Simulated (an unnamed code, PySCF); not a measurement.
C4H9Cl3Si: results and run times by method

C4H9Cl3Si has 17 atoms, and is taken here as neutral and with spin multiplicity 1. A run at the RPA@PBE/def2-TZVP level (326 basis functions) finished in 16 s in the unnamed code, on 4 threads of an Arm Neoverse V2, building on an earlier run.

Neighbour distances: Si–Cl 2.07 Å, Si–C 1.87 Å, C–C 1.53 to 1.54 Å, C–H 1.11 Å. Single points, computed with the unnamed code. Settings: def2-TZVP (326 functions); no search from other starts; started from an earlier run. Hardware for each run: 4 threads of an Arm Neoverse V2.

Method        Energy (hartree)  Correlation energy (hartree)  HOMO–LUMO gap (eV)  Dipole (D)  Wall time  Notes
PBE-D4        −1827.30582       –                             6.43                2.38        7.0 s      also forces
r²SCAN-D4     −1828.01817       –                             7.11                –           12 s
CAM-B3LYP-D4  −1828.19303       –                             11.21               –           13 s
PBE0-D4       −1827.47374       –                             8.74                –           12 s
r²SCAN0-D4    −1827.99469       –                             9.15                –           18 s
PBE-QIDH      −1827.09390       –                             –                   –           18 s       24 frozen orbitals
MP2           −1825.77601       −1.34798                      –                   –           12 s       24 frozen orbitals
RPA@PBE       −1826.57770       −2.23778                      –                   –           16 s       24 frozen orbitals

No ratio to PBE-D4 is drawn for the higher levels, since the runs differ in settings.

Another geometry was used too. Neighbour distances: Si–Cl 2.05 Å, Si–C 1.85 Å, C–C 1.52 to 1.53 Å, C–H 1.10 Å. NMR calculations, run with PySCF 2.14.0 (with in-house routines). Settings: pcSseg-1 (209 functions); density fitting. Each run used 1 thread of an Arm Neoverse V2.

Method  Mean C shielding (ppm)  Mean H shielding (ppm)  HOMO–LUMO gap (eV)  Notes
KT2     159.1                   29.99                   6.71
PBE0    162.2                   30.15                   9.12                also field gradients and fields on a grid

The RPA@PBE/def2-TZVP run was launched with:
    dft run in.yaml --threads 4 --pin off --events-out ev --progress --plain --max-ram 4787MiB

Times are wall-clock times, each measured once on a shared host, where other jobs can slow it. The times of the unnamed code are those of a development build of December 2026. Results belong to these settings; their convergence is not shown here.
